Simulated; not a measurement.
# BeN2H6Cl2 at 3 levels of theory: results, times and hardware

BeN2H6Cl2 has 11 atoms, and is taken here as neutral and with spin multiplicity 3, which need not be its ground state. A run at the PBE0-D4/def2-TZVP level (191 basis functions) needed 12 s, on 4 threads of an Arm Neoverse V2. Every run below took under a minute.

Neighbour distances: Be–Cl 1.97 Å, Be–N 1.79 Å, N–H 1.02 Å. Single points, run with an electronic-structure code. Settings: def2-TZVP (191 functions); unrestricted; no search from other starts. Each one ran with 4 threads of an Arm Neoverse V2.

| Method | Energy (hartree) | Wall time | Notes |
| --- | --- | --- | --- |
| PBE-D4 | −1047.81269 | 7.5 s | started from an earlier run |
| r²SCAN-D4 | −1048.21156 | 22 s | started from an earlier run |
| PBE0-D4 | −1047.88489 | 12 s |  |

No ratio to PBE-D4 is drawn for r²SCAN-D4 or PBE0-D4, because of different settings or a start from an earlier run.

The PBE0-D4 run was launched with `dft run in.yaml --threads 4 --pin off --events-out ev --progress --plain --max-ram 3916MiB`.

Each time is the wall time of a single run on a shared host, where other jobs can slow it. The program was a development build of December 2026, and later builds may differ in speed. Results belong to these settings; their convergence is not shown here.
